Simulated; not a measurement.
# What r²SCAN and PBE0 cost for InSiH5O2

InSiH5O2 (SMILES [OH2+][In-2]=[O+][SiH3]) has 9 atoms, and is taken here as neutral and with spin multiplicity 3, which need not be its ground state. A run at the PBE0/def2-TZVPD level (224 basis functions) finished in 54 s, on 1 thread of an Intel Xeon at 2.5 GHz (Skylake/Cascade Lake). Every run below took under a minute.

Neighbour distances: In–O 2.14 to 2.51 Å, Si–O 1.64 Å, Si–H 1.50 Å, O–H 0.96 to 0.99 Å. Single point, computed with an electronic-structure code. Settings: def2-TZVPD (224 functions); unrestricted; core potential. PBE0 took 54 s on 1 thread of an Intel Xeon at 2.5 GHz (Skylake/Cascade Lake). Result: energy −632.84236 hartree.

Another geometry was used too. Neighbour distances: In–O 2.18 to 2.52 Å, Si–O 1.59 Å, Si–H 1.47 to 1.48 Å, O–H 0.96 to 0.99 Å. Single point, computed with an electronic-structure code. Settings: def2-SVP (97 functions); unrestricted; no search from other starts; core potential. r²SCAN-D4 took 8.4 s on 1 thread of an Intel Xeon at 2.5 GHz (Skylake/Cascade Lake). Result: energy −632.78013 hartree.

The PBE0/def2-TZVPD run was launched with `dft run input.yaml --threads 1 --pin off --max-ram 2610MiB --events-out events.jsonl --progress --plain --runs-dir runs`.

Each time is the wall time of a single run on a shared host, where other jobs can slow it. The times of the program are those of a development build of December 2026. Unless noted, its times include a search for a lower state from other starts. The results hold for the settings shown, and need not be converged.
